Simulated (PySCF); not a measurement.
# How long does PBE0 take for C2H6O2Pb?

C2H6O2Pb has 11 atoms, and is taken here with a charge of +2 and with spin multiplicity 1. A run at the PBE0 level (112 basis functions) finished in 5.7 s in PySCF, on 2 threads of an Arm Neoverse V1, building on an earlier run. Every run below took under a minute.

Neighbour distances: Pb–O 1.88 Å, C–O 1.60 Å, C–H 1.10 Å. Single points with forces, computed with PySCF 2.14.0. Settings: Pb def2-SVP with ECP60, O def2-SVP, C def2-SVP, H def2-SVP (112 functions); density fitting; started from an earlier run. Hardware for each run: 2 threads of an Arm Neoverse V1.

| Method | Energy (hartree) | HOMO–LUMO gap (eV) | Wall time |
| --- | --- | --- | --- |
| BLYP | −421.95158 | 0.42 | 6.5 s |
| TPSS | −422.02948 | 0.65 | 10 s |
| PBE0 | −421.75934 | 2.84 | 5.7 s |
| TPSSh | −421.99179 | 1.61 | 9.3 s |

No ratio to BLYP is drawn for TPSS, PBE0 or TPSSh, because of a start from an earlier run.

The PBE0 run was launched with `OMP_NUM_THREADS=2 python run.py`.

Times are wall-clock times, each measured once on a host shared with other jobs, which makes it rough. The results hold for the settings shown, and need not be converged.
